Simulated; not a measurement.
C4H13GeN: results and run times by method

C4H13GeN has 19 atoms, and is taken here with a charge of +1 and with spin multiplicity 2. A run at the HSE06-D4/def2-TZVP level (281 basis functions) took 14 s, on 4 threads of an Intel Xeon at 2.7 GHz, building on an earlier run. Every run below took under a minute.

Neighbour distances include: Ge–N 1.85 Å, Ge–C 1.95 to 1.96 Å, C–N 1.45 Å, C–C 1.52 Å. Single points, computed with an electronic-structure code. Settings: def2-TZVP (281 functions); unrestricted; no search from other starts. Hardware for each run: 4 threads of an Intel Xeon at 2.7 GHz.

Method    Energy (hartree)  Wall time  Notes
PBE-D4    −2291.20179       4.9 s      started from an earlier run
HSE06-D4  −2291.27454       14 s       started from an earlier run
PBE0-D4   −2291.28787       16 s

No ratio to PBE-D4 is drawn for HSE06-D4 or PBE0-D4, because of different settings or a start from an earlier run.

The starting geometry is the same as above. Geometry optimisation, run with an electronic-structure code. Settings: def2-SVP (167 functions); unrestricted; no search from other starts. r²SCAN-D4 took 53 s on 4 threads of an Intel Xeon at 2.7 GHz. Result: energy −2291.18843 hartree.

The HSE06-D4/def2-TZVP run was launched with:
    dft run in.yaml --threads 4 --pin off --events-out ev --progress --plain --max-ram 4787MiB

Times are wall-clock times, each measured once on a shared host, where other jobs can slow it. The times of the program are those of a development build of December 2026. Results belong to these settings; their convergence is not shown here.
